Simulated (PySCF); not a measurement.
# What PBE and B3LYP cost for CH5GeNSi

CH5GeNSi (SMILES N#[C][GeH2][SiH3]) has 9 atoms, and is taken here as neutral and with spin multiplicity 1. An NMR calculation at the B3LYP/pcSseg-2 level (248 basis functions) finished in 23 s in PySCF, on 1 thread of an Arm Neoverse V2. Every run below took under a minute.

Neighbour distances include: Ge–Si 2.38 Å, Ge–C 1.93 Å, C–N 1.16 Å, Ge–H 1.53 to 1.54 Å. NMR calculations, run with PySCF 2.14.0 (with in-house routines). Settings: pcSseg-2 (248 functions); density fitting. Each run used 1 thread of an Arm Neoverse V2.

| Method | Mean C shielding (ppm) | Mean H shielding (ppm) | HOMO–LUMO gap (eV) | Wall time |
| --- | --- | --- | --- | --- |
| B97-D | 61.9 | 27.35 | 6.27 | 28 s |
| PBE | 58.7 | 27.06 | 6.20 | 28 s |
| B3LYP | 54.9 | 27.39 | 7.82 | 23 s |
| B97-2 | 60.3 | 27.37 | 7.98 | 25 s |
| PBE0 | 58.0 | 27.21 | 8.24 | 23 s |

On like hardware and at like settings, PBE0 took about 0.83 times as long as PBE. A ratio under one can come from fewer iterations or a quieter host.

Times are wall-clock times, each measured once on a shared host, where other jobs can slow it. Results belong to these settings; their convergence is not shown here.
